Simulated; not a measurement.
# What PBEsol and HSE06 cost for In4Sb3As

The system is a periodic cell of composition In4Sb3As. A run at the HSE06 level (64 atoms, 1×1×1 shifted k mesh) took 58 s, on one NVIDIA GB200 GPU and 8 threads of an Arm Neoverse V2.

Cell: 64 atoms, edges of 12.816 Å, angles of 90°, 32.89 Å³ per atom. Single point with forces, populations and analysis of states, run with an electronic-structure code. Settings: plane waves to 420 eV with PAW; a 1×1×1 shifted k mesh; no spin polarisation; symmetry off. HSE06 took 58 s on one NVIDIA GB200 GPU and 8 threads of an Arm Neoverse V2. Result: largest force 0.037 eV/Å.

At one k point in this cell, the results of HSE06 may be off.

Starting cell: 64 atoms, edges of 12.824 Å, angles of 90°, 32.95 Å³ per atom. Relaxation of the atoms and part of the cell, run with an electronic-structure code. Further output: populations. Settings: plane waves to 420 eV with PAW; a 1×1×1 shifted k mesh; no spin polarisation; symmetry off. PBEsol took 6.3 s on one NVIDIA GB200 GPU and 8 threads of an Arm Neoverse V2. Result: relaxed volume 32.89 Å³/atom, gap 0.75 eV.

The HSE06 run was launched with `dft run in.yaml --threads 8 --pin off --max-ram 118750MiB --runs-dir r --events-out ev --progress --plain --backend cuda --devices 0, --max-vram 170GiB`.

Each time is the wall time of a single run on a host shared with other jobs, which makes it rough. Other jobs may have used the GPU too. The times of the program are those of a development build of December 2026. Gaps are read on the k mesh, which can miss the band edges. Results belong to these settings; their convergence is not shown here.
